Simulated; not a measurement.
# The cost of calculations on CH7N3W

CH7N3W has 12 atoms, and is taken here with a charge of +1 and with spin multiplicity 2. A run at the PBE0/def2-TZVPD level (254 basis functions) needed 41 s, on 2 threads of an Intel Xeon at 2.6 GHz (Ice Lake).

Neighbour distances: W–N 1.76 to 1.95 Å, W–C 2.13 Å, N–H 1.01 to 1.02 Å, C–H 1.10 Å. Single point, computed with an electronic-structure code. Settings: def2-TZVPD (254 functions); unrestricted; core potential. PBE0 took 41 s on 2 threads of an Intel Xeon at 2.6 GHz (Ice Lake). Result: energy −273.25288 hartree.

Another geometry was used too. Neighbour distances: W–N 1.75 to 1.89 Å, W–C 2.14 Å, N–H 0.95 to 1.04 Å, C–H 1.10 to 1.15 Å. The geometry need not be a minimum. Single point with forces, computed with an electronic-structure code. Settings: x2c-TZVPPall (319 functions); unrestricted. ωB97X took 2.5 min on 4 threads of an Arm Neoverse V2. Result: energy −16352.92869 hartree.

The PBE0/def2-TZVPD run was launched with `dft run input.yaml --threads 2 --pin off --max-ram 5220MiB --events-out events.jsonl --progress --plain --runs-dir runs`.

Times are wall-clock times, each measured once on a host shared with other jobs, which makes it rough. The program was a development build of December 2026, and later builds may differ in speed. Unless noted, its times include a search for a lower state from other starts. Results belong to these settings; their convergence is not shown here.
